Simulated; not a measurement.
# What PBE and r²SCAN cost for RuCu4

The system is a crystal of composition RuCu4. A run at the r²SCAN level (15 atoms, 12×12×1 k mesh) took 88 s, on 1 thread of an Arm Neoverse V2. Every run below took under five minutes.

Cell: 15 atoms, space group P-3m1, edges of 2.631, 2.631 and 31.347 Å, angles of 90°, 90° and 120°, 12.53 Å³ per atom. Single points with forces and stress, computed with an electronic-structure code. Settings: a 12×12×1 k mesh; no spin polarisation. Hardware for each run: 1 thread of an Arm Neoverse V2.

| Method | Basis | Gap (eV) | Pressure (GPa) | Largest force (eV/Å) | Wall time |
| --- | --- | --- | --- | --- | --- |
| PBE | PAW, 420 eV | none | 0.0 | 0.003 | 38 s |
| r²SCAN | PAW, 500 eV | none | −6.2 | 0.080 | 88 s |

No ratio is drawn from the two times, since the runs differ in settings.

The r²SCAN run was launched with `dft run input.yaml --threads 1 --pin off --max-ram 2560MiB --backend cpu --events-out ev --progress --plain --runs-dir out`.

Times are wall-clock times, each measured once on a shared host, where other jobs can slow it. The times of the program are those of a development build of December 2026. Results belong to these settings; their convergence is not shown here.
